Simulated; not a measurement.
How long does CCSD(T) take for C4H4AgO?

C4H4AgO (SMILES [Ag+].c1ccoc1) has 10 atoms, and is taken here with a charge of +1 and with spin multiplicity 1. A run at the CCSD(T)/def2-TZVPPD level (312 basis functions) finished in 8.0 s, on one NVIDIA H100 GPU and 2 threads of an AMD EPYC 7R13 (Zen 3). Every run below took under ten seconds.

Neighbour distances: C–O 1.34 to 1.35 Å, C–C 1.35 to 1.43 Å, C–H 1.08 Å. No bond of normal length joins Ag and C4H4O, which come within 2.88 Å. Single points, run with an electronic-structure code. Settings: def2-TZVPPD (312 functions); core potential. Each one ran with one NVIDIA H100 GPU and 2 threads of an AMD EPYC 7R13 (Zen 3).

Method     Energy (hartree)  Correlation energy (hartree)  HOMO–LUMO gap (eV)  Wall time  Notes
PBE-D4     −376.59305        –                             –                   2.0 s
r²SCAN-D4  −376.77051        –                             –                   3.2 s
B3LYP-D4   −376.92016        –                             –                   3.7 s
PBE0-D4    −376.58849        –                             3.40                3.7 s
ωB97M-V    −376.70513        –                             –                   3.4 s
CCSD(T)    −376.17630        −1.54698                      –                   8.0 s      5 frozen orbitals

No ratio to PBE-D4 is drawn for the higher levels, because of a GPU on a shared host.

The CCSD(T) run was launched with:
    dft run in.yaml --threads 2 --pin off --events-out ev --progress --plain --max-ram 22528MiB --backend cuda --devices 0, --max-vram 18GiB

Each time is the wall time of a single run on a shared host, where other jobs can slow it. Other jobs may have used the GPU too. The times of the program are those of a development build of December 2026. Unless noted, its times include a search for a lower state from other starts. The results hold for the settings shown, and need not be converged.
